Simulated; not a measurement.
# How long does CCSD(T) take for GeSiH4O4Cl4?

GeSiH4O4Cl4 has 14 atoms, and is taken here as neutral and with spin multiplicity 1. A run at the CCSD(T)/def2-TZVPP level took 23 s, on one NVIDIA H100 GPU and 4 threads of an AMD EPYC 7R13 (Zen 3). Every run below took under a minute.

Neighbour distances include: Ge–Cl 2.12 to 2.63 Å, Ge–O 1.85 Å, Si–O 1.63 to 1.71 Å, Cl–H 1.55 Å. The geometry comes from a search for a transition state. Single points, computed with an electronic-structure code. Settings: def2-TZVPP. Each one ran with one NVIDIA H100 GPU and 4 threads of an AMD EPYC 7R13 (Zen 3).

| Method | Energy (hartree) | Dipole (D) | Wall time | Notes |
| --- | --- | --- | --- | --- |
| LDA | −4498.80321 | 3.66 | 2.1 s | also forces |
| PBE-D4 | −4509.66759 | 3.67 | 1.8 s | also forces |
| B97M-V | −4510.14812 | 3.78 | 2.6 s | also forces |
| r²SCAN-D4 | −4510.89440 | 3.79 | 2.1 s | also forces |
| B3LYP-D4 | −4511.32258 | 3.72 | 2.1 s | also forces |
| PBE0-D4 | −4509.88849 | 3.76 | 2.2 s | also forces |
| ωB97M-V | −4510.88289 | 3.76 | 3.5 s | also forces |
| B2PLYP | −4509.94108 | – | 2.7 s |  |
| MP2 | −4506.60971 | – | 1.7 s |  |
| CCSD(T) | −4506.75553 | – | 23 s |  |

No ratio to PBE-D4 is drawn for the higher levels, because of different settings or a GPU on a shared host.

Times are wall-clock times, each measured once on a shared host, where other jobs can slow it. Other jobs may have used the GPU too. The times of the program are those of a development build of December 2026. Unless noted, its times include a search for a lower state from other starts. The results hold for the settings shown, and need not be converged.
